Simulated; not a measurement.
# How long does r²SCAN take for InSiAsH5?

InSiAsH5 (SMILES [SiH3][InH][AsH]) has 8 atoms, and is taken here as neutral and with spin multiplicity 2. A run at the r²SCAN-D4/def2-SVP level (101 basis functions) finished in 5.1 s, on 2 threads of an Arm Neoverse V2.

Neighbour distances include: In–As 2.63 Å, In–Si 2.62 Å, In–H 1.83 Å, As–H 1.52 Å. Single points, run with an electronic-structure code. Settings: unrestricted. Hardware for each run: 2 threads of an Arm Neoverse V2.
- r²SCAN-D4 (def2-SVP, 101 functions; no search from other starts; core potential): 5.1 s; energy −2718.13997 hartree
- HF (STO-3G, 59 functions): 1.8 s; energy −8180.68123 hartree

No ratio is drawn from the two times, since the runs differ in settings.

The r²SCAN-D4/def2-SVP run was launched with `dft run input.yaml --threads 2 --pin off --max-ram 4350MiB --events-out events.jsonl --progress --plain --runs-dir runs`.

Each time is the wall time of a single run on a shared host, where other jobs can slow it. The times of the program are those of a development build of December 2026. Unless noted, its times include a search for a lower state from other starts. The results hold for the settings shown, and need not be converged.
